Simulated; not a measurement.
# How long does r²SCAN take for NaCaSnHS?

NaCaSnHS has 5 atoms, and is taken here as neutral and with spin multiplicity 1. A run at the r²SCAN-D4/def2-SVP level (88 basis functions) took 2.5 s, on 2 threads of an Intel Xeon at 2.7 GHz.

Neighbour distances: Ca–Sn 3.52 Å, Sn–S 2.29 Å, Ca–S 2.62 Å, Na–Ca 2.93 Å. No bond of normal length joins NaCaSnS and H, which come within 2.29 Å. Single points, run with an electronic-structure code. Each run used 2 threads of an Intel Xeon at 2.7 GHz.

| Method | Basis | Energy (hartree) | Wall time | Notes |
| --- | --- | --- | --- | --- |
| r²SCAN-D4 | def2-SVP (88 functions) | −1452.73707 | 2.5 s | no search from other starts; core potential |
| HF | STO-3G (59 functions) | −7186.86512 | 0.79 s |  |

No cost ratio is given, since the runs differ in settings.

The r²SCAN-D4/def2-SVP run was launched with `dft run input.yaml --threads 2 --pin off --max-ram 4350MiB --events-out events.jsonl --progress --plain --runs-dir runs`.

Times are wall-clock times, each measured once on a host shared with other jobs, which makes it rough. The program was a development build of December 2026, and later builds may differ in speed. Unless noted, its times include a search for a lower state from other starts. Results belong to these settings; their convergence is not shown here.
